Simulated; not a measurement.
# How long does CCSD(T) take for C8H11NSi?

C8H11NSi (SMILES C=CN([SiH3])c1ccccc1) has 21 atoms, and is taken here as neutral and with spin multiplicity 1. A run at the CCSD(T)/def2-TZVPP level (475 basis functions) needed 83 s, on one NVIDIA H100 GPU and 4 threads of an AMD EPYC 7R13 (Zen 3). Every run below took under five minutes.

Neighbour distances include: Si–N 1.74 Å, C–N 1.39 to 1.42 Å, C–C 1.33 to 1.39 Å, Si–H 1.48 to 1.49 Å. Single points, computed with an electronic-structure code. Hardware for each run: one NVIDIA H100 GPU and 4 threads of an AMD EPYC 7R13 (Zen 3).

| Method | Basis | Energy (hartree) | Correlation energy (hartree) | HOMO–LUMO gap (eV) | Dipole (D) | Wall time | Notes |
| --- | --- | --- | --- | --- | --- | --- | --- |
| LDA | def2-TZVPP (475 functions) | −651.35986 | – | 3.51 | – | 4.3 s |  |
| BLYP-D4 | def2-TZVPP (475 functions) | −655.73447 | – | 3.59 | – | 4.5 s |  |
| B97M-V | def2-TZVPP (475 functions) | −655.78668 | – | 4.05 | – | 7.5 s |  |
| r²SCAN-D4 | def2-TZVPP (475 functions) | −655.61281 | – | 3.94 | 0.68 | 6.0 s | also forces |
| BHLYP-D4 | def2-TZVPP (475 functions) | −655.65219 | – | 7.47 | – | 4.3 s |  |
| HSE06-D4 | def2-TZVPP (475 functions) | −655.27390 | – | 4.76 | – | 4.6 s |  |
| PBE0-D4 | def2-TZVPP (475 functions) | −655.30282 | – | 5.53 | – | 5.5 s |  |
| PBE-QIDH | def2-TZVPP (475 functions) | −655.13931 | – | – | – | 6.0 s | 14 frozen orbitals |
| MP2 | def2-QZVPP (913 functions) | −654.59510 | −1.70453 | – | – | 14 s | 14 frozen orbitals |
| RPA@PBE | def2-TZVPP (475 functions) | −655.36217 | −2.59589 | – | – | 6.5 s | 14 frozen orbitals |
| CCSD(T) | def2-TZVPP (475 functions) | −654.60400 | −1.73820 | – | – | 83 s | 14 frozen orbitals |

No ratio to LDA/def2-TZVPP is drawn for the higher levels, because of different settings or a GPU on a shared host.

The CCSD(T)/def2-TZVPP run was launched with `dft run in.yaml --threads 4 --pin off --events-out ev --progress --plain --max-ram 46080MiB --backend cuda --devices 0, --max-vram 37GiB`.

Times are wall-clock times, each measured once on a host shared with other jobs, which makes it rough. Other jobs may have used the GPU too. The times of the program are those of a development build of December 2026. Unless noted, its times include a search for a lower state from other starts. Results belong to these settings; their convergence is not shown here.
